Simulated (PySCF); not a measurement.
# The cost of calculations on C5H6FNSi

C5H6FNSi (SMILES F[SiH2]c1ccncc1) has 14 atoms, and is taken here as neutral and with spin multiplicity 1. An NMR calculation at the PBE0/pcSseg-1 level (173 basis functions) needed 23 s in PySCF, on 1 thread of an Arm Neoverse V1. Every run below took under a minute.

Neighbour distances include: Si–F 1.63 Å, Si–C 1.87 Å, C–N 1.33 Å, C–C 1.39 to 1.40 Å. NMR calculations, computed with PySCF 2.14.0 (with in-house routines). Settings: pcSseg-1 (173 functions); density fitting. Each one ran with 1 thread of an Arm Neoverse V1.

| Method | Mean C shielding (ppm) | Mean H shielding (ppm) | HOMO–LUMO gap (eV) | Wall time | Notes |
| --- | --- | --- | --- | --- | --- |
| PBE | 38.7 | 23.94 | 3.69 | 30 s |  |
| PBE0 | 39.4 | 23.82 | 6.33 | 23 s | continuum solvent, water; also field gradients |

No cost ratio is given, since the runs differ in settings.

Times are wall-clock times, each measured once on a host shared with other jobs, which makes it rough. Results belong to these settings; their convergence is not shown here.
